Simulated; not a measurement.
What HF and r²SCAN cost for Si2HF2

Si2HF2 (SMILES F.F[Si][Si]) has 5 atoms, and is taken here as neutral and with spin multiplicity 2. A run at the r²SCAN-D4/def2-SVP level (69 basis functions) took 4.2 s, on 1 thread of an Intel Xeon Platinum 8259CL (Cascade Lake). Every run below took under ten seconds.

Neighbour distances: Si–Si 2.25 Å, Si–F 1.82 Å, F–H 0.95 Å. No bond of normal length joins Si2F and HF, which come within 1.56 Å. Single points, computed with an electronic-structure code. Settings: unrestricted. Hardware for each run: 1 thread of an Intel Xeon Platinum 8259CL (Cascade Lake).

Method     Basis                    Energy (hartree)  Wall time  Notes
r²SCAN-D4  def2-SVP (69 functions)  −778.70044        4.2 s      no search from other starts
HF         STO-3G (29 functions)    −767.67083        3.3 s

No cost ratio is given, since the runs differ in settings. ⟨S²⟩ of the unrestricted determinant reaches 1.25, against 0.75 for a pure spin state.

The r²SCAN-D4/def2-SVP run was launched with:
    dft run input.yaml --threads 1 --pin off --max-ram 2610MiB --events-out events.jsonl --progress --plain --runs-dir runs

Each time is the wall time of a single run on a host shared with other jobs, which makes it rough. The times of the program are those of a development build of December 2026. Unless noted, its times include a search for a lower state from other starts. The results hold for the settings shown, and need not be converged.
